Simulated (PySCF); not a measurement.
C3H3NOS: results and run times by method

C3H3NOS (SMILES Oc1cnsc1) has 9 atoms, and is taken here as neutral and with spin multiplicity 1. An NMR calculation at the B3LYP/IGLO-III level (249 basis functions) finished in 40 s in PySCF, on 1 thread of an Arm Neoverse V1.

Neighbour distances include: N–S 1.63 Å, C–S 1.71 Å, C–O 1.35 Å, C–N 1.30 Å. NMR calculations with field gradients, computed with PySCF 2.14.0 (with in-house routines). Settings: density fitting.

Method  Basis                     Mean C shielding (ppm)  Mean H shielding (ppm)  HOMO–LUMO gap (eV)  Wall time  Hardware                   Notes
B3LYP   IGLO-III (249 functions)  31.5                    25.30                   5.58                40 s       1 thread, Arm Neoverse V1  also fields on a grid
PBE0    pcSseg-1 (124 functions)  40.2                    25.00                   6.06                7.5 s      1 thread, Arm Neoverse V2

No cost ratio is given, since the runs differ in hardware and settings.

Times are wall-clock times, each measured once on a shared host, where other jobs can slow it. The results hold for the settings shown, and need not be converged.
